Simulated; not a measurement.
# Timings for GaSi95C96: PBEsol and r²SCAN

The system is a supercell of composition GaSi95C96 with a charge of +1 per cell. A run at the r²SCAN level (192 atoms, 1×1×1 shifted k mesh) finished in 34 s, on one NVIDIA H100 GPU and 11 threads of an AMD EPYC 7R13 (Zen 3).

Cell: 192 atoms, edges of 12.312, 15.994 and 10.076 Å, angles of 90°, 10.33 Å³ per atom. Single point with forces, populations and analysis of states, run with an electronic-structure code. Settings: plane waves to 500 eV with PAW; a 1×1×1 shifted k mesh; spin-polarised; symmetry off. r²SCAN took 34 s on one NVIDIA H100 GPU and 11 threads of an AMD EPYC 7R13 (Zen 3). Result: gap 0.14 eV, largest force 0.093 eV/Å.

Starting cell: 192 atoms, edges of 12.312, 15.994 and 10.076 Å, angles of 90°, 10.33 Å³ per atom. Its atoms' positions may differ from those above. Relaxation of the atoms, computed with an electronic-structure code. Further output: populations. Settings: plane waves to 420 eV with PAW; a 1×1×1 shifted k mesh; spin-polarised; symmetry off. PBEsol took 39 s on one NVIDIA H100 GPU and 11 threads of an AMD EPYC 7R13 (Zen 3). Result: gap 0.14 eV.

The r²SCAN run was launched with `dft run in.yaml --threads 11 --pin off --max-ram 161500MiB --runs-dir r --events-out ev --progress --plain --backend cuda --devices 0, --max-vram 75GiB`.

Each time is the wall time of a single run on a host shared with other jobs, which makes it rough. Other jobs may have used the GPU too. The program was a development build of December 2026, and later builds may differ in speed. With spin, its times can include a search for a lower state. Gaps lie between the cell's highest filled and lowest empty level on the k mesh. Some runs may not have reached the lowest state. Results belong to these settings; their convergence is not shown here.
